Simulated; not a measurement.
# What r²SCAN and CCSD(T) cost for C8H4S

C8H4S (SMILES C#Cc1ccsc1C#C) has 13 atoms, and is taken here as neutral and with spin multiplicity 1. A run at the CCSD(T)/def2-SVP level (150 basis functions) took 2.5 min, on 2 threads of an AMD EPYC (Zen 3). Every run below took under five minutes.

Neighbour distances: C–S 1.72 to 1.74 Å, C–C 1.22 to 1.43 Å, C–H 1.07 to 1.09 Å. Single points, run with an electronic-structure code. Each run used 2 threads of an AMD EPYC (Zen 3).
- MP2 (def2-TZVPP, 346 functions; 13 frozen orbitals): 70 s; energy −704.17411 hartree, correlation energy −1.40037 hartree
- CCSD(T) (def2-SVP, 150 functions; 13 frozen orbitals): 2.5 min; energy −703.54010 hartree, correlation energy −1.24512 hartree

No cost ratio is given, since the runs differ in settings.

Another geometry was used too. Neighbour distances: C–S 1.72 to 1.74 Å, C–C 1.20 to 1.42 Å, C–H 1.05 to 1.08 Å. Single point, run with an electronic-structure code. Settings: def2-SVP (150 functions); no search from other starts. r²SCAN-D4 took 2.1 s on 4 threads of an Arm Neoverse V2. Result: energy −704.74305 hartree.

The CCSD(T)/def2-SVP run was launched with `dft run input.yaml --threads 2 --pin off --max-ram 5220MiB --events-out events.jsonl --progress --plain --runs-dir runs`.

Each time is the wall time of a single run on a shared host, where other jobs can slow it. The program was a development build of December 2026, and later builds may differ in speed. Unless noted, its times include a search for a lower state from other starts. Results belong to these settings; their convergence is not shown here.
